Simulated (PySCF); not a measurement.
# C4H4O4S: results and run times by method

C4H4O4S (SMILES O=CC1=C(S(=O)(=O)O)C1) has 13 atoms, and is taken here as neutral and with spin multiplicity 1. An NMR calculation at the PBE0/pcSseg-1 level (180 basis functions) needed 38 s in PySCF, on 1 thread of an Arm Neoverse N1. Every run below took under a minute.

Neighbour distances include: S–O 1.42 to 1.60 Å, C–S 1.76 Å, C–O 1.20 Å, C–C 1.31 to 1.51 Å. NMR calculations, computed with PySCF 2.14.0 (with in-house routines). Settings: density fitting. Each run used 1 thread of an Arm Neoverse N1.

| Method | Basis | Mean C shielding (ppm) | Mean H shielding (ppm) | HOMO–LUMO gap (eV) | Wall time |
| --- | --- | --- | --- | --- | --- |
| PBE0 | pcSseg-1 (180 functions) | 67.9 | 26.67 | 5.21 | 38 s |
| WP04 | cc-pVDZ (150 functions) | 77.0 | 27.32 | 4.16 | 34 s |

No ratio is drawn from the two times, since the runs differ in settings.

Times are wall-clock times, each measured once on a shared host, where other jobs can slow it. The results hold for the settings shown, and need not be converged.
